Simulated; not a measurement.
# How long does CCSD(T) take for C6H8O2?

C6H8O2 (SMILES O=C(O)C1C=CCC1) has 16 atoms, and is taken here as neutral and with spin multiplicity 1. A run at the CCSD(T)/def2-SVP level (152 basis functions) finished in 39 s, on 4 threads of an Arm Neoverse V2.

Neighbour distances: C–O 1.21 to 1.35 Å, C–C 1.34 to 1.54 Å, O–H 0.97 Å, C–H 1.09 to 1.11 Å. Single points, run with an electronic-structure code. Each one ran with 4 threads of an Arm Neoverse V2.

| Method | Basis | Energy (hartree) | Correlation energy (hartree) | Wall time | Notes |
| --- | --- | --- | --- | --- | --- |
| MP2 | def2-TZVPP (360 functions) | −383.18520 | −1.43995 | 9.3 s | 8 frozen orbitals |
| CCSD(T) | def2-SVP (152 functions) | −382.57603 | −1.26706 | 39 s | 8 frozen orbitals |

No ratio is drawn from the two times, since the runs differ in settings.

Another geometry was used too. Neighbour distances: C–O 1.20 to 1.34 Å, C–C 1.32 to 1.54 Å, O–H 0.97 Å, C–H 1.08 to 1.09 Å. Single point, run with an electronic-structure code. Settings: def2-SVP (152 functions); no search from other starts. r²SCAN-D4 took 2.0 s on 4 threads of an Arm Neoverse V2. Result: energy −383.40641 hartree.

The CCSD(T)/def2-SVP run was launched with `dft run input.yaml --threads 4 --pin off --max-ram 7830MiB --events-out events.jsonl --progress --plain --runs-dir runs`.

Each time is the wall time of a single run on a host shared with other jobs, which makes it rough. The program was a development build of December 2026, and later builds may differ in speed. Unless noted, its times include a search for a lower state from other starts. Results belong to these settings; their convergence is not shown here.
